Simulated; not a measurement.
# How long does r²SCAN take for La2I5?

The system is a crystal of composition La2I5. A relaxation of cell and atoms at the r²SCAN level (14 atoms, 4×7×2 k mesh) needed 6.7 min, on 4 threads of an Intel Xeon Platinum 8488C (Sapphire Rapids).

Starting cell: 14 atoms, space group P2_1/m, edges of 8.618, 4.404 and 14.580 Å, angles of 90°, 90.2° and 90°, 39.52 Å³ per atom. Relaxation of cell and atoms, run with an electronic-structure code. Settings: plane waves to 500 eV with PAW (an earlier set); a 4×7×2 k mesh; no spin polarisation. r²SCAN took 6.7 min on 4 threads of an Intel Xeon Platinum 8488C (Sapphire Rapids). Result: relaxed volume 42.02 Å³/atom, no gap.

Starting cell: 14 atoms, space group P2_1/m, edges of 8.954, 4.458 and 14.851 Å, angles of 90°, 91.6° and 90°, 42.32 Å³ per atom. Relaxation of cell and atoms, computed with an electronic-structure code. Settings: plane waves to 420 eV with PAW; a 4×8×4 k mesh; no spin polarisation. PBE took 91 min on 1 thread of an Arm Neoverse N1. Result: relaxed volume 44.85 Å³/atom, no gap.

The r²SCAN run was launched with `dft run input.yaml --threads 4 --pin off --max-ram 10240MiB --backend cpu --events-out ev --progress --plain --runs-dir out`.

Each time is the wall time of a single run on a host shared with other jobs, which makes it rough. The program was a development build of December 2026, and later builds may differ in speed. Results belong to these settings; their convergence is not shown here.
